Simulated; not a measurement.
Timings for ZrTe2: PBE, CCSD(T) and more

ZrTe2 has 3 atoms, and is taken here with a charge of +1 and with spin multiplicity 4, which need not be its ground state. A run at the CCSD(T)/def2-TZVP level (140 basis functions) needed 34 s, on 4 threads of an Arm Neoverse V1, building on an earlier run. Every run below took under a minute.

Neighbour distances: Te–Te 2.65 Å, Zr–Te 2.82 Å. Single points, run with an electronic-structure code. Settings: def2-TZVP (140 functions); unrestricted; no search from other starts; core potential; started from an earlier run. Each one ran with 4 threads of an Arm Neoverse V1.

Method     Energy (hartree)  Correlation energy (hartree)  Wall time  Notes
PBE-D4     −582.87226        –                             3.4 s
revPBE-D4  −583.00776        –                             3.5 s
B97M-V     −582.84932        –                             33 s
r²SCAN-D4  −583.09946        –                             17 s
BHLYP-D4   −582.67162        –                             11 s
PBE0-D4    −582.88127        –                             9.5 s
ωB97X-V    −582.78089        –                             36 s
RPA@PBE    −581.80154        −1.49710                      6.0 s      8 frozen orbitals
CCSD(T)    −581.47563        −1.11400                      34 s       8 frozen orbitals

No ratio to PBE-D4 is drawn for the higher levels, because of different settings or a start from an earlier run.

The CCSD(T) run was launched with:
    dft run in.yaml --threads 4 --pin off --events-out ev --progress --plain --max-ram 3916MiB

Times are wall-clock times, each measured once on a host shared with other jobs, which makes it rough. The times of the program are those of a development build of December 2026. The results hold for the settings shown, and need not be converged.
